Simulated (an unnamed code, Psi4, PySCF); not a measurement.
# The cost of calculations on C3H6S3

C3H6S3 (SMILES C1SCSCS1) has 12 atoms, and is taken here as neutral and with spin multiplicity 1. A run at the CCSD(T)/def2-TZVPP level (303 basis functions) finished in 5.5 s in the unnamed code, on one NVIDIA H100 GPU and 2 threads of an AMD EPYC 7R13 (Zen 3).

Neighbour distances: C–S 1.80 Å, C–H 1.09 Å. Single points, computed with the unnamed code. Hardware for each run: one NVIDIA H100 GPU and 2 threads of an AMD EPYC 7R13 (Zen 3).

| Method | Basis | Energy (hartree) | Correlation energy (hartree) | HOMO–LUMO gap (eV) | Dipole (D) | Wall time | Notes |
| --- | --- | --- | --- | --- | --- | --- | --- |
| LDA | def2-TZVPP (303 functions) | −1307.38692 | – | 4.51 | – | 2.3 s |  |
| BLYP-D4 | def2-TZVPP (303 functions) | −1312.53977 | – | 4.51 | – | 2.0 s |  |
| B97M-V | def2-TZVPP (303 functions) | −1312.28104 | – | 5.11 | – | 2.8 s |  |
| r²SCAN-D4 | def2-TZVPP (303 functions) | −1312.43462 | – | 5.04 | 2.16 | 3.1 s | also forces |
| CAM-B3LYP-D4 | def2-TZVPP (303 functions) | −1312.55144 | – | 9.09 | – | 3.3 s |  |
| HSE06-D4 | def2-TZVPP (303 functions) | −1312.01009 | – | 5.92 | – | 2.3 s |  |
| PBE0-D4 | def2-TZVPP (303 functions) | −1312.03986 | – | 6.70 | – | 1.9 s |  |
| PBE-QIDH | def2-TZVPP (303 functions) | −1311.75304 | – | – | – | 3.6 s | 18 frozen orbitals |
| MP2 | def2-QZVPP (561 functions) | −1310.90661 | −1.11685 | – | – | 4.2 s | 18 frozen orbitals |
| RPA@PBE | def2-TZVPP (303 functions) | −1311.39282 | −1.71759 | – | – | 3.4 s | 18 frozen orbitals |
| CCSD(T) | def2-TZVPP (303 functions) | −1310.90284 | −1.15238 | – | – | 5.5 s | 18 frozen orbitals |

No ratio to LDA/def2-TZVPP is drawn for the higher levels, because of different settings or a GPU on a shared host.

Neighbour distances: C–S 1.80 Å, C–H 1.09 Å. NMR calculations, run with PySCF 2.14.0 (with in-house routines). Settings: pcSseg-2 (321 functions); density fitting. Each one ran with 1 thread of an AMD EPYC 9R14 (Zen 4).

| Method | Mean C shielding (ppm) | Mean H shielding (ppm) | HOMO–LUMO gap (eV) |
| --- | --- | --- | --- |
| KT3 | 135.0 | 27.28 | 4.49 |
| ωB97X-D | 143.7 | 27.88 | 10.17 |

With matching settings and hardware, ωB97X-D took about as long as KT3.

Neighbour distances: C–S 1.80 Å, C–H 1.09 Å. Single points, computed with Psi4 1.11. Settings: 6-31G* (108 functions). Each one ran with 1 thread of an Intel Xeon Platinum 8259CL (Cascade Lake).

| Method | Energy (hartree) | Correlation energy (hartree) | HOMO–LUMO gap (eV) | Dipole (D) | Notes |
| --- | --- | --- | --- | --- | --- |
| HF | −1309.60874 | – | 13.49 | 2.42 | also forces |
| MP2 | −1310.36208 | −0.75334 | – | – | 18 frozen orbitals |
| CCSD | −1310.42766 | −0.81892 | – | – | 18 frozen orbitals |

No ratio to HF is drawn for MP2 or CCSD, since the runs differ in settings. MP2 gives 92 % of the correlation energy of CCSD.

The CCSD(T)/def2-TZVPP run was launched with `dft run in.yaml --threads 2 --pin off --events-out ev --progress --plain --max-ram 22528MiB --backend cuda --devices 0, --max-vram 18GiB`.

Each time is the wall time of a single run on a host shared with other jobs, which makes it rough. Other jobs may have used the GPU too. The unnamed code was a development build of December 2026, and later builds may differ in speed. Unless noted, its times include a search for a lower state from other starts. The results hold for the settings shown, and need not be converged.
